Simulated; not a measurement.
# Timings for HfAg2S3: PBE and r²SCAN

The system is a crystal of composition HfAg2S3. A run at the r²SCAN level (6 atoms, 6×6×6 k mesh) took 15 s, on 1 thread of an AMD EPYC 9R45 (Zen 5). Every run below took under five minutes.

Starting cell: 6 atoms, space group P4mm, edges of 4.891, 4.891 and 6.604 Å, angles of 90°, 26.33 Å³ per atom. Relaxation of cell and atoms, run with an electronic-structure code. Further output: fields on a grid. Settings: plane waves to 420 eV with PAW; a 6×6×6 k mesh; no spin polarisation. PBE took 2.1 min on 1 thread of an AMD EPYC 9R45 (Zen 5). Result: relaxed volume 22.90 Å³/atom, no gap.

Another cell: 6 atoms, space group P4mm, edges of 4.962, 4.962 and 5.581 Å, angles of 90°, 22.90 Å³ per atom. Single point with forces and stress, computed with an electronic-structure code. Settings: plane waves to 500 eV with PAW; a 6×6×6 k mesh; no spin polarisation. r²SCAN took 15 s on 1 thread of an AMD EPYC 9R45 (Zen 5). Result: gap 0.18 eV, pressure −1.2 GPa, largest force 0.240 eV/Å.

The r²SCAN run was launched with `dft run input.yaml --threads 1 --pin off --max-ram 2560MiB --backend cpu --events-out ev --progress --plain --runs-dir out`.

Times are wall-clock times, each measured once on a host shared with other jobs, which makes it rough. The times of the program are those of a development build of December 2026. Gaps are read on the k mesh, which can miss the band edges. The results hold for the settings shown, and need not be converged.
